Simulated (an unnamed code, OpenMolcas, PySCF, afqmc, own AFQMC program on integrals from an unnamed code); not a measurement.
# What PBE and CCSD(T) cost for SiH4

SiH4 has 5 atoms, and is taken here with a charge of +1 and with spin multiplicity 2. A run at the CCSD(T)/def2-QZVPP level (190 basis functions) took 6.0 s in the unnamed code, on one NVIDIA H100 GPU and 1 thread of an AMD EPYC 7R13 (Zen 3).

Neighbour distances: Si–H 1.54 Å. The geometry need not be a minimum. Single points, computed with the unnamed code.

| Method | Basis | Energy (hartree) | Correlation energy (hartree) | Wall time | Hardware | Notes |
| --- | --- | --- | --- | --- | --- | --- |
| PBE | cc-pVDZ (38 functions) | −291.25265 | – | 0.66 s | 1 thread, Arm Neoverse V1 | unrestricted |
| r²SCAN | cc-pVDZ (38 functions) | −291.38116 | – | 1.8 s | 1 thread, Arm Neoverse V1 | unrestricted |
| HF | cc-pVDZ (38 functions) | −290.79393 | – | 0.18 s | 1 thread, Arm Neoverse V1 | unrestricted |
| B3LYP | cc-pVDZ (38 functions) | −291.43608 | – | 0.93 s | 1 thread, Arm Neoverse V1 | unrestricted |
| PBE0 | cc-pVDZ (38 functions) | −291.28170 | – | 0.93 s | 1 thread, Arm Neoverse V1 | unrestricted |
| ωB97M-V | cc-pVDZ (38 functions) | −291.36344 | – | 3.5 s | 1 thread, Arm Neoverse V1 | unrestricted |
| B2PLYP | cc-pVDZ (38 functions) | −291.27149 | – | 0.84 s | 1 thread, Arm Neoverse V1 | 5 frozen orbitals; unrestricted |
| MP2 | def2-SVPD (56 functions) | −290.80685 | −0.10113 | 0.33 s | 1 thread, Arm Neoverse V1 | 5 frozen orbitals; unrestricted |
| RPA@PBE | cc-pVDZ (38 functions) | −291.01888 | −0.23881 | 1.1 s | 1 thread, Arm Neoverse V1 | 5 frozen orbitals; unrestricted |
| SC-NEVPT2(3,3) | 6-31G (21 functions) | −290.78358 | – | 0.21 s | 1 thread, Intel Xeon 6975P-C (Granite Rapids) | frozen core; restricted open-shell |
| CCSD(T) | cc-pVDZ (38 functions) | −290.92545 | −0.13152 | 0.84 s | 1 thread, Arm Neoverse V1 | 5 frozen orbitals; unrestricted |
| CCSD(T) | def2-QZVPP (190 functions) | −290.97879 | −0.16258 | 6.0 s | 1 × NVIDIA H100 + 1 thread, AMD EPYC 7R13 (Zen 3) | 5 frozen orbitals; unrestricted |
| CCSDT | def2-mTZVP (34 functions) | −290.89227 | −0.10264 | 2.7 s | 1 thread, Arm Neoverse V1 | 5 frozen orbitals; unrestricted; no search from other starts |
| CCSDT(Q) | cc-pVDZ (38 functions) | −290.92637 | −0.13244 | 5.0 s | 1 thread, Arm Neoverse V1 | 5 frozen orbitals; unrestricted |
| CCSDTQ | 6-31G (21 functions) | −290.80544 | −0.07721 | 16 s | 1 thread, Intel Xeon Platinum 8259CL (Cascade Lake) | 5 frozen orbitals; unrestricted |
| full CI | 6-31G (21 functions) | −290.80544 | – | 2.6 s | 1 thread, Intel Xeon Platinum 8259CL (Cascade Lake) | 5 frozen orbitals; restricted open-shell |

No ratio to PBE/cc-pVDZ is drawn for the higher levels, because of different hardware or settings or searches for a lower state. CCSDT(Q)/cc-pVDZ lies 0.92 millihartree below CCSD(T)/cc-pVDZ.

The geometry is the same as above. Single points, run with afqmc (an in-house AFQMC program). Settings: unrestricted; 7 correlated electrons; integrals made beforehand.

| Method | Basis | Energy (hartree) | Hardware | Notes |
| --- | --- | --- | --- | --- |
| AFQMC/CISD | 6-31G (21 functions) | −290.80526 | 1 × NVIDIA H100 + 2 threads, AMD EPYC 7R13 (Zen 3) | phaseless, with the CISD trial state; statistical error 0.03 millihartree |
| AFQMC/CISD | cc-pVDZ (38 functions) | −290.92561 | 1 thread, Arm Neoverse V2 | phaseless, with the CISD trial state; statistical error 0.16 millihartree |

Another geometry was used too. Neighbour distances: Si–H 1.46 Å. Single points, computed with PySCF 2.14.0. Settings: STO-3G (13 functions); unrestricted. Hardware for each run: 1 thread of an Arm Neoverse V1.

| Method | Energy (hartree) | Correlation energy (hartree) | Notes |
| --- | --- | --- | --- |
| PBE | −287.93126 | – |  |
| r²SCAN | −288.07356 | – |  |
| PBE0 | −287.96643 | – |  |
| B2PLYP | −287.93832 | – | 5 frozen orbitals |
| MP2 | −287.55509 | −0.03984 | 5 frozen orbitals |
| CISD | −287.57600 | −0.06075 | 5 frozen orbitals |
| CCSD(T) | −287.57847 | −0.06322 | 5 frozen orbitals |
| CCSDT | −287.57893 | −0.06368 | 5 frozen orbitals |

CCSDT lies 0.46 millihartree below CCSD(T).

Another geometry was used too. Neighbour distances: Si–H 1.48 Å. Single points, computed with OpenMolcas 26.06. Settings: STO-3G (13 functions). Each run used 1 thread of an Arm Neoverse V2.

| Method | Energy (hartree) | Notes |
| --- | --- | --- |
| PBE | −287.93478 | unrestricted |
| r²SCAN | −288.07635 | unrestricted |
| HF | −287.51655 | unrestricted |
| PBE0 | −287.97479 | unrestricted |
| CCSD(T) | −287.58192 | 5 frozen orbitals; restricted open-shell |

The CCSD(T)/def2-QZVPP run was launched with `dft run in.yaml --threads 1 --pin off --events-out ev --progress --plain --max-ram 24576MiB --backend cuda --devices 0, --max-vram 18GiB`.

Times are wall-clock times, each measured once on a shared host, where other jobs can slow it. Other jobs may have used the GPU too. The times of the unnamed code are those of a development build of December 2026. Unless noted, its times include a search for a lower state from other starts. The results hold for the settings shown, and need not be converged.
